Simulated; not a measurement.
# Timings for GeH3S3F: r²SCAN and PBE0

GeH3S3F (SMILES [F][Ge]([SH])([SH])[SH]) has 8 atoms, and is taken here as neutral and with spin multiplicity 3, which need not be its ground state. A run at the PBE0/def2-TZVPD level (259 basis functions) needed 79 s, on 2 threads of an Intel Xeon Platinum 8375C (Ice Lake). Every run below took under five minutes.

Neighbour distances: Ge–S 2.20 to 2.21 Å, Ge–F 1.74 Å, S–H 1.35 Å. Single point, computed with an electronic-structure code. Settings: def2-TZVPD (259 functions); unrestricted. PBE0 took 79 s on 2 threads of an Intel Xeon Platinum 8375C (Ice Lake). Result: energy −3372.49515 hartree.

Another geometry was used too. Neighbour distances: Ge–S 2.24 to 2.26 Å, Ge–F 1.80 Å, S–H 1.33 Å. Single point, run with an electronic-structure code. Settings: def2-SVP (115 functions); unrestricted; no search from other starts. r²SCAN-D4 took 4.2 s on 2 threads of an Intel Xeon Platinum 8375C (Ice Lake). Result: energy −3372.36089 hartree.

The PBE0/def2-TZVPD run was launched with `dft run input.yaml --threads 2 --pin off --max-ram 5220MiB --events-out events.jsonl --progress --plain --runs-dir runs`.

Times are wall-clock times, each measured once on a host shared with other jobs, which makes it rough. The times of the program are those of a development build of December 2026. Unless noted, its times include a search for a lower state from other starts. The results hold for the settings shown, and need not be converged.
